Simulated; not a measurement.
CsInI4 at 2 levels of theory: results, times and hardware

The system is a periodic cell of composition CsInI4. A relaxation of cell and atoms at the r²SCAN level (24 atoms, 4×2×4 k mesh) finished in 13 min, on 6 threads of an AMD EPYC 9R14 (Zen 4).

Starting cell: 24 atoms, space group P2_1/c, edges of 7.384, 18.757 and 8.536 Å, angles of 90°, 105.7° and 90°, 47.41 Å³ per atom. Relaxations of cell and atoms, computed with an electronic-structure code. Settings: a 4×2×4 k mesh; no spin polarisation.

Method  Basis                         Relaxed volume (Å³/atom)  Gap (eV)  Wall time  Hardware
PBEsol  PAW, 420 eV                   45.71                     2.07      19 min     8 threads, Intel Xeon at 2.5 GHz (Skylake/Cascade Lake)
r²SCAN  PAW (an earlier set), 500 eV  49.46                     2.64      13 min     6 threads, AMD EPYC 9R14 (Zen 4)

No cost ratio is given, since the runs differ in hardware and settings.

The r²SCAN run was launched with:
    dft run input.yaml --threads 6 --pin off --max-ram 14336MiB --backend cpu --events-out ev --progress --plain --runs-dir out

Each time is the wall time of a single run on a host shared with other jobs, which makes it rough. The times of the program are those of a development build of December 2026. Gaps are read on the k mesh, which can miss the band edges. The results hold for the settings shown, and need not be converged.
